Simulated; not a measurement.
BeHSe: results and run times by method

BeHSe has 3 atoms, and is taken here as neutral and with spin multiplicity 2. A run at the CCSD(T)/def2-QZVPP level (155 basis functions) took 64 s, on 1 thread of an Arm Neoverse V2.

Neighbour distances: Be–Se 2.22 Å, Be–H 1.46 Å. Single points, run with an electronic-structure code. Settings: def2-QZVPP (155 functions). Each one ran with 1 thread of an Arm Neoverse V2.

Method   Energy (hartree)  Correlation energy (hartree)  Wall time  Notes
BLYP     −2416.91626       –                             18 s       unrestricted
PBE      −2416.48717       –                             19 s       unrestricted
B97M-V   −2416.45571       –                             52 s       unrestricted
r²SCAN   −2416.85273       –                             33 s       unrestricted
HF       −2415.03825       –                             20 s       unrestricted
B3LYP    −2416.92031       –                             8.0 s      unrestricted
PBE0     −2416.55932       –                             8.5 s      unrestricted
ωB97M-V  −2416.71893       –                             40 s       unrestricted
B2PLYP   −2416.43801       –                             16 s       15 frozen orbitals; unrestricted
CCSD(T)  −2415.27540       −0.24565                      64 s       15 frozen orbitals; restricted open-shell

No ratio to PBE is drawn for the higher levels, because of different settings or searches for a lower state. ⟨S²⟩ of the unrestricted determinant reaches 0.90, against 0.75 for a pure spin state. The T1 diagnostic reaches 0.067, so coupled cluster is less dependable here than usual.

The CCSD(T) run was launched with:
    dft run in.yaml --threads 1 --pin off --events-out ev --progress --plain --max-ram 2393MiB

Times are wall-clock times, each measured once on a host shared with other jobs, which makes it rough. The program was a development build of December 2026, and later builds may differ in speed. Unless noted, its times include a search for a lower state from other starts. The results hold for the settings shown, and need not be converged.
